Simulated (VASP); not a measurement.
# MnNi2O4 at 2 levels of theory: results, times and hardware

The system is a crystal of composition MnNi2O4. A run at the r²SCAN level (14 atoms, 7×7×7 k mesh) needed 27 min in VASP, with 1 MPI rank on an Intel Xeon.

Cell: 14 atoms, space group Fd-3m, edges of 6.016 Å, angles of 60°, 11.00 Å³ per atom. Single point, computed with VASP 6.6.1. Settings: plane waves to 660 eV with PAW (Mn_pv, Ni, O); a 7×7×7 k mesh; no spin polarisation. r²SCAN took 27 min with 1 MPI rank on an Intel Xeon. Result: no gap, pressure −26.7 GPa.

The time of r²SCAN includes a first step with PBE, which took 11 min.

Another cell: 14 atoms, space group Fd-3m, edges of 5.715 Å, angles of 60°, 9.43 Å³ per atom. Single point with forces, stress and populations, computed with VASP 6.6.1. Settings: plane waves to 600 eV with PAW (Mn_pv, Ni, O); a 5×5×5 k mesh; spin-polarised; symmetry off. PBE+U (U = 4.65 eV on Mn, 3.01 eV on Ni) took 32 min with 1 MPI rank on an Intel Xeon. Result: no gap, pressure 23.1 GPa, largest force 0.907 eV/Å, net moment 4.00 μB.

The forces show that the atoms are well away from equilibrium.

Each step of the r²SCAN run was launched with `mpirun -np 1 vasp_std > vasp.out`.

Times are wall-clock times, each measured once on a shared host, where other jobs can slow it. Results belong to these settings; their convergence is not shown here.
